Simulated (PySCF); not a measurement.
# C6H12BCl at 2 levels of theory: results, times and hardware

C6H12BCl (SMILES ClCC1CBCCC1) has 20 atoms, and is taken here as neutral and with spin multiplicity 1. An NMR calculation at the PBE0/pcSseg-1 level (203 basis functions) took 2.2 min in PySCF, on 1 thread of an Intel Xeon at 2.5 GHz. Every run below took under five minutes.

Neighbour distances include: C–Cl 1.79 Å, C–C 1.52 to 1.53 Å, B–C 1.56 Å, C–H 1.10 to 1.11 Å. NMR calculations, computed with PySCF 2.14.0 (with in-house routines). Settings: pcSseg-1 (203 functions); density fitting. Each one ran with 1 thread of an Intel Xeon at 2.5 GHz.
- PBE0 (also field gradients and fields on a grid): 2.2 min; mean C shielding 147.3 ppm, mean H shielding 29.04 ppm, HOMO–LUMO gap 7.28 eV
- mPW1PW91: 92 s; mean C shielding 146.7 ppm, mean H shielding 29.11 ppm, HOMO–LUMO gap 7.32 eV

No cost ratio is given, since the runs differ in settings.

Times are wall-clock times, each measured once on a host shared with other jobs, which makes it rough. The results hold for the settings shown, and need not be converged.
